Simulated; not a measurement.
# Timings for PbAsHO4: PBE and r²SCAN

The system is a crystal of composition PbAsHO4. A run at the r²SCAN level (14 atoms, 5×4×4 k mesh) needed 53 s, on 1 thread of an AMD EPYC 9R45 (Zen 5). Every run below took under a minute.

Cell: 14 atoms, space group Pc, edges of 4.989, 6.880 and 5.955 Å, angles of 90°, 95.5° and 90°, 14.53 Å³ per atom. Single points with forces, stress, populations and field gradients, computed with an electronic-structure code. Settings: a 5×4×4 k mesh; no spin polarisation. Each run used 1 thread of an AMD EPYC 9R45 (Zen 5).

| Method | Basis | Gap (eV) | Pressure (GPa) | Largest force (eV/Å) | Wall time |
| --- | --- | --- | --- | --- | --- |
| PBE | PAW, 420 eV | 3.17 | −1.2 | 0.446 | 24 s |
| r²SCAN | PAW, 500 eV | 3.62 | −6.0 | 1.061 | 53 s |

No cost ratio is given, since the runs differ in settings.

The r²SCAN run was launched with `dft run input.yaml --threads 1 --pin off --max-ram 2560MiB --backend cpu --events-out ev --progress --plain --runs-dir out`.

Times are wall-clock times, each measured once on a host shared with other jobs, which makes it rough. The program was a development build of December 2026, and later builds may differ in speed. Gaps are read on the k mesh, which can miss the band edges. The results hold for the settings shown, and need not be converged.
